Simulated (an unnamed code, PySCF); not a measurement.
# CH3BFI: results and run times by method

CH3BFI (SMILES CB(F)I) has 7 atoms, and is taken here as neutral and with spin multiplicity 1.

Neighbour distances at the start: B–I 2.16 Å, B–F 1.33 Å, B–C 1.56 Å, C–H 1.10 to 1.11 Å. Geometry optimisations, computed with the unnamed code. Settings: def2-SVP (83 functions); core potential. Each run used 1 thread of an Arm Neoverse V2.

| Method | Energy (hartree) | Dipole (D) | Wall time |
| --- | --- | --- | --- |
| PBE-D4 | −462.07413 | 1.69 | 9.7 s |
| HF | −460.36201 | 1.99 | 72 s |
| r²SCAN0-D4 | −462.26654 | 1.88 | 2.7 min |

No ratio to PBE-D4 is drawn for r²SCAN0-D4, because of possibly different numbers of steps.

Another geometry was used too. Neighbour distances: B–I 2.17 Å, B–F 1.37 Å, B–C 1.57 Å, C–H 1.10 to 1.11 Å. Single point, run with PySCF 2.14.0. Settings: STO-3G (45 functions), CCSD(T) (21 frozen orbitals). Result: energy −7012.51076 hartree, correlation energy −0.15747 hartree.

The CCSD(T)/STO-3G run was launched with `OMP_NUM_THREADS=1 python input.py`.

Times are wall-clock times, each measured once on a host shared with other jobs, which makes it rough. The times of the unnamed code are those of a development build of December 2026. Unless noted, its times include a search for a lower state from other starts. The results hold for the settings shown, and need not be converged.
